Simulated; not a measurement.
# CHBrI: results and run times by method

CHBrI has 4 atoms, and is taken here with a charge of +1 and with spin multiplicity 3, which need not be its ground state. A run at the CCSD(T)/def2-TZVPP level (143 basis functions) needed 6.1 min, on 2 threads of an Intel Xeon at 2.5 GHz (Skylake/Cascade Lake). Every run below took under ten minutes.

Neighbour distances: I–Br 3.02 Å, C–I 2.05 Å, C–Br 1.85 Å, C–H 1.09 Å. Single points, run with an electronic-structure code. Settings: unrestricted; core potential. Each run used 2 threads of an Intel Xeon at 2.5 GHz (Skylake/Cascade Lake).
- PBE0 (def2-TZVPD, 162 functions; also forces): 34 s; energy −2909.83057 hartree
- CCSD(T) (def2-TZVPP, 143 functions; 14 frozen orbitals): 6.1 min; energy −2908.04970 hartree, correlation energy −0.90603 hartree

No cost ratio is given, since the runs differ in settings.

The CCSD(T)/def2-TZVPP run was launched with `dft run input.yaml --threads 2 --pin off --max-ram 4350MiB --events-out events.jsonl --progress --plain --runs-dir runs`.

Each time is the wall time of a single run on a shared host, where other jobs can slow it. The times of the program are those of a development build of December 2026. Unless noted, its times include a search for a lower state from other starts. Results belong to these settings; their convergence is not shown here.
